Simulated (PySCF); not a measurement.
# How long does PBE0 take for C6H12FP?

C6H12FP (SMILES CC1CPCCC1F) has 20 atoms, and is taken here as neutral and with spin multiplicity 1. An NMR calculation at the PBE0/pcSseg-1 level (203 basis functions) took 36 s in PySCF, on 1 thread of an Arm Neoverse V2. Every run below took under five minutes.

Neighbour distances include: C–P 1.86 Å, C–F 1.39 Å, C–C 1.52 to 1.53 Å, P–H 1.40 Å. NMR calculation with field gradients and fields on a grid, computed with PySCF 2.14.0 (with in-house routines). Settings: pcSseg-1 (203 functions); density fitting. PBE0 took 36 s on 1 thread of an Arm Neoverse V2. Result: mean C shielding 143.0 ppm, mean H shielding 29.83 ppm, HOMO–LUMO gap 7.86 eV.

Another geometry was used too. Neighbour distances include: C–P 1.86 Å, C–F 1.38 Å, C–C 1.52 to 1.53 Å, P–H 1.43 Å. TDDFT calculation with polarisability, run with PySCF 2.14.0 (with in-house routines). Settings: def2-SVPD (263 functions); density fitting; continuum solvent, benzene. ωB97X-D (6 singlets) took 61 s on 1 thread of an Arm Neoverse V2. Result: lowest singlet excitation 6.65 eV, HOMO–LUMO gap 11.12 eV.

Each time is the wall time of a single run on a host shared with other jobs, which makes it rough. The results hold for the settings shown, and need not be converged.
